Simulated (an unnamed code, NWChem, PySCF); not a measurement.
Timings for CH5BO2S: LDA, CCSD(T) and more

CH5BO2S (SMILES CSB(O)O) has 10 atoms, and is taken here as neutral and with spin multiplicity 1. A run at the CCSD(T)/def2-TZVPP level (236 basis functions) needed 62 s in the unnamed code, on 4 threads of an Intel Xeon Platinum 8488C (Sapphire Rapids).

Neighbour distances include: C–S 1.81 Å, B–S 1.83 Å, B–O 1.36 Å, O–H 0.96 Å. Single points, run with the unnamed code. Hardware for each run: 4 threads of an Intel Xeon Platinum 8488C (Sapphire Rapids).

Method      Basis                       Energy (hartree)  Correlation energy (hartree)  HOMO–LUMO gap (eV)  Dipole (D)  Wall time  Notes
LDA         def2-TZVPP (236 functions)  −611.74345        –                             5.26                –           0.85 s
revPBE-D4   def2-TZVPP (236 functions)  −614.72550        –                             5.37                –           1.4 s
B97M-V      def2-TZVPP (236 functions)  −614.71309        –                             5.91                –           4.2 s
r²SCAN-D4   def2-TZVPP (236 functions)  −614.70883        –                             6.03                2.54        2.5 s      also forces
HSE06-D4    def2-TZVPP (236 functions)  −614.45219        –                             6.71                –           2.1 s
PBE0-D4     def2-TZVPP (236 functions)  −614.47080        –                             7.48                –           1.7 s
r²SCANh-D4  def2-TZVPP (236 functions)  −614.69598        –                             6.81                –           2.7 s
PBE-QIDH    def2-TZVPP (236 functions)  −614.35180        –                             –                   –           3.2 s      9 frozen orbitals
MP2         def2-QZVPP (448 functions)  −613.98751        −1.00101                      –                   –           14 s       9 frozen orbitals
RPA@PBE     def2-TZVPP (236 functions)  −614.38931        −1.48084                      –                   –           3.3 s      9 frozen orbitals
CCSD(T)     def2-TZVPP (236 functions)  −613.96537        −1.00040                      –                   –           62 s       9 frozen orbitals

With matching settings and hardware, PBE-QIDH/def2-TZVPP took about 2.2 times as long as revPBE-D4/def2-TZVPP, RPA@PBE/def2-TZVPP about 2.3 times and CCSD(T)/def2-TZVPP about 42 times. No ratio to revPBE-D4/def2-TZVPP is drawn for r²SCAN-D4/def2-TZVPP or MP2/def2-QZVPP, since the runs differ in settings.

The geometry is the same as above. Single points with forces, computed with NWChem 7.3.0.

Method  Basis                    Energy (hartree)  HOMO–LUMO gap (eV)  Dipole (D)  Hardware
BP86    6-31G**                  −614.74834        –                   –           1 thread, Intel Xeon Platinum 8559C (Emerald Rapids)
HF      def2-SVP (99 functions)  −612.56674        –                   –           1 thread, Intel Xeon Platinum 8252C (Skylake/Cascade Lake)
PBE0    def2-SVP (99 functions)  −614.07050        7.92                2.50        1 thread, Intel Xeon Platinum 8252C (Skylake/Cascade Lake)

No ratio to BP86/6-31G** is drawn for PBE0/def2-SVP, since the runs differ in hardware and settings.

Another geometry was used too. Neighbour distances include: C–S 1.83 Å, B–S 1.85 Å, B–O 1.34 Å, O–H 0.96 Å. NMR calculations with field gradients, computed with PySCF 2.14.0 (with in-house routines). Settings: density fitting. Each one ran with 1 thread of an Arm Neoverse V1.

Method   Basis                        Mean C shielding (ppm)  Mean H shielding (ppm)  HOMO–LUMO gap (eV)  Notes
PW91     ANO-RCC-VDZP (99 functions)  171.5                   28.57                   4.91                also a triplet excitation
LC-ωPBE  IGLO-III (234 functions)     179.6                   28.70                   11.94               continuum solvent, chloroform

The CCSD(T)/def2-TZVPP run was launched with:
    dft run in.yaml --threads 4 --pin off --events-out ev --progress --plain --max-ram 10444MiB

Each time is the wall time of a single run on a host shared with other jobs, which makes it rough. The unnamed code was a development build of December 2026, and later builds may differ in speed. Unless noted, its times include a search for a lower state from other starts. Results belong to these settings; their convergence is not shown here.
